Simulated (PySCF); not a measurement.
# How long does B3LYP take for C2HgN2O2?

C2HgN2O2 has 7 atoms, and is taken here as neutral and with spin multiplicity 1. A run at the B3LYP level (116 basis functions) took 4.5 s in PySCF, on 2 threads of an Arm Neoverse V2, building on an earlier run.

Neighbour distances: Hg–N 1.97 Å, C–O 1.17 Å, C–N 1.21 Å. Single points with forces, run with PySCF 2.14.0. Settings: Hg def2-SVP with ECP60, N def2-SVP, C def2-SVP, O def2-SVP (116 functions); density fitting; started from an earlier run. Hardware for each run: 2 threads of an Arm Neoverse V2.
- BP86: 4.6 s; energy −489.56432 hartree, HOMO–LUMO gap 4.19 eV
- M06-L: 6.7 s; energy −489.48073 hartree, HOMO–LUMO gap 4.73 eV
- B3LYP: 4.5 s; energy −489.45682 hartree, HOMO–LUMO gap 5.98 eV
- PBE0: 4.3 s; energy −489.03667 hartree, HOMO–LUMO gap 6.53 eV

No ratio to BP86 is drawn for M06-L, B3LYP or PBE0, because of a start from an earlier run.

The B3LYP run was launched with `OMP_NUM_THREADS=2 python run.py`.

Each time is the wall time of a single run on a host shared with other jobs, which makes it rough. The results hold for the settings shown, and need not be converged.
